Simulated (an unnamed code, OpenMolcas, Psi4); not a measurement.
The cost of calculations on C3HN

C3HN (SMILES C#CC#[N+]) has 5 atoms, and is taken here with a charge of +1 and with spin multiplicity 2. A geometry optimisation at the MP2/def2-TZVPP level (138 basis functions) finished in 2.7 min in the unnamed code, on 2 threads of an Intel Xeon at 2.5 GHz (Skylake/Cascade Lake).

Neighbour distances at the start: C–N 1.18 Å, C–C 1.23 to 1.33 Å, C–H 1.08 Å. Geometry optimisations, run with the unnamed code. Settings: def2-TZVPP (138 functions); unrestricted. Each run used 2 threads of an Intel Xeon at 2.5 GHz (Skylake/Cascade Lake).

Method     Energy (hartree)  Correlation energy (hartree)  Wall time  Notes
PBE-D4     −169.02279        –                             35 s
r²SCAN-D4  −169.12620        –                             46 s
B3LYP-D4   −169.22987        –                             25 s
B2PLYP     −169.08518        –                             1.8 min    4 frozen orbitals
MP2        −168.78125        −0.54850                      2.7 min    4 frozen orbitals

No ratio to PBE-D4 is drawn for the higher levels, because of different settings or possibly different numbers of steps. ⟨S²⟩ of the unrestricted determinant reaches 0.95, against 0.75 for a pure spin state.

Another geometry was used too. Neighbour distances: C–N 1.15 Å, C–C 1.23 to 1.35 Å, C–H 1.07 Å. Single points, run with Psi4 1.11. Settings: unrestricted.

Method   Basis                        Energy (hartree)  Correlation energy (hartree)  Hardware                                               Notes
BLYP     aug-cc-pVDZ (101 functions)  −169.14163        –                             1 thread, AMD EPYC 9R45 (Zen 5)
HF       def2-SVP (61 functions)      −168.03553        –                             1 thread, Intel Xeon 6975P-C (Granite Rapids)          also forces
HSE03    cc-pwCVTZ (186 functions)    −169.29695        –                             1 thread, Intel Xeon 6975P-C (Granite Rapids)          density fitting
B2PLYP   def2-SVP (61 functions)      −168.85713        –                             1 thread, Intel Xeon Platinum 8488C (Sapphire Rapids)  4 frozen orbitals; density fitting for correlation
CCSD(T)  cc-pVDZ (61 functions)       −168.70299        −0.51681                      1 thread, AMD EPYC 9R45 (Zen 5)                        4 frozen orbitals

No ratio to BLYP/aug-cc-pVDZ is drawn for HSE03/cc-pwCVTZ, B2PLYP/def2-SVP or CCSD(T)/cc-pVDZ, since the runs differ in hardware or settings. ⟨S²⟩ of the unrestricted determinant reaches 1.08, against 0.75 for a pure spin state. The T1 diagnostic reaches 0.071, so coupled cluster is less dependable here than usual.

The geometry is the same as just above. Single points, computed with OpenMolcas 26.06. Each one ran with 1 thread of an Arm Neoverse V2.

Method  Basis                        Energy (hartree)  Notes
BLYP    aug-cc-pVDZ (101 functions)  −169.14163        unrestricted; also forces
PBE0    def2-TZVP (130 functions)    −169.00915        unrestricted; also forces
CCSD    4-31G (38 functions)         −168.28297        4 frozen orbitals; restricted open-shell

No ratio to BLYP/aug-cc-pVDZ is drawn for PBE0/def2-TZVP or CCSD/4-31G, since the runs differ in settings.

The MP2/def2-TZVPP run was launched with:
    dft run input.yaml --threads 2 --pin off --max-ram 5120MiB --backend cpu --events-out ev --progress --plain --runs-dir out

Each time is the wall time of a single run on a host shared with other jobs, which makes it rough. The unnamed code was a development build of December 2026, and later builds may differ in speed. Unless noted, its times include a search for a lower state from other starts. Results belong to these settings; their convergence is not shown here.
